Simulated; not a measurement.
# Timings for Lu2SiO5: PBE and r²SCAN

The system is a crystal of composition Lu2SiO5. A run at the r²SCAN level (16 atoms, 6×6×4 k mesh) finished in 1.9 min, on 1 thread of an Intel Xeon Platinum 8375C (Ice Lake). Every run below took under five minutes.

Cell: 16 atoms, space group Cmc2_1, edges of 7.867, 7.867 and 5.363 Å, angles of 90°, 90° and 39.2°, 13.11 Å³ per atom. Single points, run with an electronic-structure code. Settings: a 6×6×4 k mesh; no spin polarisation. Hardware for each run: 1 thread of an Intel Xeon Platinum 8375C (Ice Lake).

| Method | Basis | Gap (eV) | Pressure (GPa) | Largest force (eV/Å) | Wall time | Notes |
| --- | --- | --- | --- | --- | --- | --- |
| PBE | PAW, 420 eV | 3.61 | – | – | 2.1 min | started from an earlier run; also analysis of states |
| r²SCAN | PAW, 500 eV | 4.09 | −4.8 | 0.357 | 1.9 min | also forces and stress |

No cost ratio is given, since the runs differ in settings.

The r²SCAN run was launched with `dft run input.yaml --threads 1 --pin off --max-ram 2560MiB --backend cpu --events-out ev --progress --plain --runs-dir out`.

Each time is the wall time of a single run on a host shared with other jobs, which makes it rough. The program was a development build of December 2026, and later builds may differ in speed. Gaps are read on the k mesh, which can miss the band edges. Results belong to these settings; their convergence is not shown here.
